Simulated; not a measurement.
How long does PBE0 take for CH3OTe?

CH3OTe (SMILES OC[Te-]) has 6 atoms, and is taken here with a charge of −1 and with spin multiplicity 3, which need not be its ground state. A run at the PBE0/def2-TZVPD level (163 basis functions) finished in 65 s, on 1 thread of an Intel Xeon at 2.5 GHz (Skylake/Cascade Lake). Every run below took under five minutes.

Neighbour distances: C–Te 2.19 Å, C–O 1.42 Å, O–H 0.96 Å, C–H 1.10 Å. Single point, computed with an electronic-structure code. Settings: def2-TZVPD (163 functions); unrestricted; core potential. PBE0 took 65 s on 1 thread of an Intel Xeon at 2.5 GHz (Skylake/Cascade Lake). Result: energy −383.03899 hartree.

Another geometry was used too. Neighbour distances: C–Te 2.13 Å, C–O 1.45 Å, O–H 0.97 Å, C–H 1.10 Å. Single point, run with an electronic-structure code. Settings: def2-SVPD (102 functions); unrestricted; no search from other starts; core potential. r²SCAN-D4 took 9.9 s on 1 thread of an Intel Xeon at 2.5 GHz (Skylake/Cascade Lake). Result: energy −383.05358 hartree.

The PBE0/def2-TZVPD run was launched with:
    dft run input.yaml --threads 1 --pin off --max-ram 2610MiB --events-out events.jsonl --progress --plain --runs-dir runs

Times are wall-clock times, each measured once on a shared host, where other jobs can slow it. The times of the program are those of a development build of December 2026. Unless noted, its times include a search for a lower state from other starts. Results belong to these settings; their convergence is not shown here.
